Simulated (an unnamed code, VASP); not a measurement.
# The cost of calculations on YCuCl4

The system is a crystal of composition YCuCl4. A relaxation of cell and atoms at the r²SCAN+rVV10 level (6 atoms, 6×6×6 k mesh) finished in 3.2 min in the unnamed code, on 2 threads of an Arm Neoverse N1.

Starting cell: 6 atoms, space group I-4, edges of 5.560 Å, angles of 112.8°, 112.8° and 103°, 21.84 Å³ per atom. Relaxation of cell and atoms, computed with the unnamed code. Settings: plane waves to 500 eV with PAW; a 6×6×6 k mesh; no spin polarisation. r²SCAN+rVV10 took 3.2 min on 2 threads of an Arm Neoverse N1. Result: relaxed volume 21.89 Å³/atom, gap 2.18 eV.

The cell is the same as at the start above. Single point with forces, stress and fields on a grid, run with VASP 6.6.1. Settings: plane waves to 600 eV with PAW (Cl, Cu, Y_sv); a 6×6×6 k mesh; no spin polarisation; PBEsol with 1 MPI rank on a virtual AMD Turin. Result: gap 1.98 eV, pressure 0.0 GPa, largest force 0.017 eV/Å.

A busy host probably lengthened the run of PBEsol.

The r²SCAN+rVV10 run was launched with `dft run input.yaml --threads 2 --pin off --max-ram 2211MiB --backend cpu --events-out ev --progress --plain --runs-dir out`.

Each time is the wall time of a single run on a host shared with other jobs, which makes it rough. The times of the unnamed code are those of a development build of December 2026. Gaps are read on the k mesh, which can miss the band edges. Results belong to these settings; their convergence is not shown here.
